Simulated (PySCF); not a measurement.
How long does PBE0 take for SiH4O2F4?

SiH4O2F4 has 11 atoms, and is taken here as neutral and with spin multiplicity 1. An NMR calculation at the PBE0/pcSseg-1 level (146 basis functions) needed 31 s in PySCF, on 1 thread of an Arm Neoverse N1. Every run below took under a minute.

Neighbour distances: Si–F 1.58 to 1.59 Å, Si–O 2.17 Å, O–H 0.96 to 0.99 Å. No bond of normal length joins SiH2OF4 and H2O, which come within 1.69 Å. NMR calculations, run with PySCF 2.14.0 (with in-house routines). Settings: pcSseg-1 (146 functions); density fitting. Each one ran with 1 thread of an Arm Neoverse N1.

Method  Mean H shielding (ppm)  HOMO–LUMO gap (eV)  Wall time  Notes
PBE0    27.95                   10.42               31 s       also field gradients
WP04    27.92                   9.68                27 s

No cost ratio is given, since the runs differ in settings.

Times are wall-clock times, each measured once on a shared host, where other jobs can slow it. Results belong to these settings; their convergence is not shown here.
